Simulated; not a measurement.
The cost of calculations on ReS2

The system is a crystal of composition ReS2. A run at the r²SCAN level (3 atoms, 12×12×6 k mesh) finished in 24 s, on 1 thread of an Arm Neoverse V1. Every run below took under a minute.

Cell: 3 atoms, space group P-6m2, edges of 3.311, 3.311 and 7.455 Å, angles of 90°, 90° and 120°, 23.59 Å³ per atom. Single points with forces and stress, run with an electronic-structure code. Settings: a 12×12×6 k mesh; no spin polarisation. Each one ran with 1 thread of an Arm Neoverse V1.

Method  Basis        Gap (eV)  Pressure (GPa)  Largest force (eV/Å)  Wall time  Notes
PBE     PAW, 420 eV  none      0.0             0.000                 59 s       also bands on a path, DOS, Bader charges, populations and fields on a grid
r²SCAN  PAW, 500 eV  none      −1.6            0.214                 24 s

No cost ratio is given, since the runs differ in settings.

The r²SCAN run was launched with:
    dft run input.yaml --threads 1 --pin off --max-ram 2560MiB --backend cpu --events-out ev --progress --plain --runs-dir out

Times are wall-clock times, each measured once on a shared host, where other jobs can slow it. The times of the program are those of a development build of December 2026. Results belong to these settings; their convergence is not shown here.
